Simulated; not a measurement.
# AlSi2H2 at 4 levels of theory: results, times and hardware

AlSi2H2 (SMILES [AlH]1[Si]=[SiH]1) has 5 atoms, and is taken here as neutral and with spin multiplicity 2. A run at the CCSD(T)/def2-SVP level (64 basis functions) needed 4.2 s, on 1 thread of an Intel Xeon Platinum 8488C (Sapphire Rapids).

Neighbour distances: Si–Si 2.19 Å, Al–Si 2.36 to 2.38 Å, Si–H 1.50 Å, Al–H 1.59 Å. Single points, computed with an electronic-structure code. Settings: unrestricted. Each run used 1 thread of an Intel Xeon Platinum 8488C (Sapphire Rapids).
- PBE0 (def2-TZVPD, 147 functions; also forces): 13 s; energy −822.20089 hartree, dipole 0.81 D
- MP2 (def2-TZVPP, 154 functions; 15 frozen orbitals): 14 s; energy −821.16226 hartree, correlation energy −0.28497 hartree
- CCSD(T) (def2-SVP, 64 functions; 15 frozen orbitals): 4.2 s; energy −820.87406 hartree, correlation energy −0.28185 hartree

No ratio to PBE0/def2-TZVPD is drawn for MP2/def2-TZVPP or CCSD(T)/def2-SVP, since the runs differ in settings.

Another geometry was used too. Neighbour distances: Si–Si 2.28 Å, Al–Si 2.40 to 2.45 Å, Si–H 1.52 Å, Al–H 1.70 Å. Single point, run with an electronic-structure code. Settings: def2-SVP (64 functions); unrestricted; no search from other starts. r²SCAN-D4 took 2.5 s on 1 thread of an Intel Xeon Platinum 8488C (Sapphire Rapids). Result: energy −822.19233 hartree.

The CCSD(T)/def2-SVP run was launched with `dft run input.yaml --threads 1 --pin off --max-ram 2610MiB --events-out events.jsonl --progress --plain --runs-dir runs`.

Each time is the wall time of a single run on a shared host, where other jobs can slow it. The times of the program are those of a development build of December 2026. Unless noted, its times include a search for a lower state from other starts. Results belong to these settings; their convergence is not shown here.
